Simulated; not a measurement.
# C3H10GeS at 3 levels of theory: results, times and hardware

C3H10GeS (SMILES CC(S)[CH2][GeH3]) has 15 atoms, and is taken here as neutral and with spin multiplicity 1. A run at the CCSD(T)/def2-SVP level (142 basis functions) needed 15 s, on 2 threads of an Intel Xeon 6975P-C (Granite Rapids). Every run below took under a minute.

Neighbour distances include: Ge–C 1.98 Å, C–S 1.85 Å, C–C 1.53 Å, Ge–H 1.55 to 1.56 Å. Single points, run with an electronic-structure code. Each one ran with 2 threads of an Intel Xeon 6975P-C (Granite Rapids).
- MP2 (def2-TZVPP, 323 functions; 17 frozen orbitals): 9.6 s; energy −2593.34548 hartree, correlation energy −0.97897 hartree
- CCSD(T) (def2-SVP, 142 functions; 17 frozen orbitals): 15 s; energy −2592.73848 hartree, correlation energy −0.90086 hartree

No ratio is drawn from the two times, since the runs differ in settings.

Another geometry was used too. Neighbour distances include: Ge–C 1.98 Å, C–S 1.84 Å, C–C 1.52 Å, Ge–H 1.49 to 1.50 Å. Single point, run with an electronic-structure code. Settings: def2-SVP (142 functions); no search from other starts. r²SCAN-D4 took 1.7 s on 2 threads of an Intel Xeon 6975P-C (Granite Rapids). Result: energy −2594.93787 hartree, HOMO–LUMO gap 5.75 eV.

The CCSD(T)/def2-SVP run was launched with `dft run input.yaml --threads 2 --pin off --max-ram 5220MiB --events-out events.jsonl --progress --plain --runs-dir runs`.

Each time is the wall time of a single run on a shared host, where other jobs can slow it. The times of the program are those of a development build of December 2026. Unless noted, its times include a search for a lower state from other starts. The results hold for the settings shown, and need not be converged.
